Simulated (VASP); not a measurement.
# GaN2F6 at 2 levels of theory: results, times and hardware

The system is a crystal of composition GaN2F6. A run at the r²SCAN level (9 atoms, 5×5×5 k mesh) finished in 19 min in VASP, with 1 MPI rank on an Intel Xeon (Emerald Rapids).

Cell: 9 atoms, space group P-3m1, edges of 5.877, 5.877 and 4.873 Å, angles of 90°, 90° and 60°, 16.20 Å³ per atom. Single point with forces, stress and fields on a grid, computed with VASP 6.6.1. Settings: plane waves to 660 eV with PAW (F, Ga_d, N); a 5×5×5 k mesh; no spin polarisation. r²SCAN took 19 min with 1 MPI rank on an Intel Xeon (Emerald Rapids). Result: no gap, pressure 9.3 GPa, largest force 4.781 eV/Å.

The forces show that the atoms are well away from equilibrium. The time of r²SCAN includes a first step with PBE, which took 5.4 min.

Another cell: 9 atoms, space group P-3m1, edges of 5.845, 5.845 and 4.840 Å, angles of 90°, 90° and 120°, 15.91 Å³ per atom. Single point with forces and stress, computed with VASP 6.6.1. Settings: plane waves to 600 eV with PAW (F, Ga_d, N); a 7×7×7 k mesh; no spin polarisation. PBE took 11 min with 1 MPI rank on an Intel Xeon. Result: no gap, pressure 16.1 GPa, largest force 8.076 eV/Å.

The forces show that the atoms are well away from equilibrium.

Each step of the r²SCAN run was launched with `mpirun -np 1 vasp_std > vasp.out`.

Each time is the wall time of a single run on a shared host, where other jobs can slow it. Results belong to these settings; their convergence is not shown here.
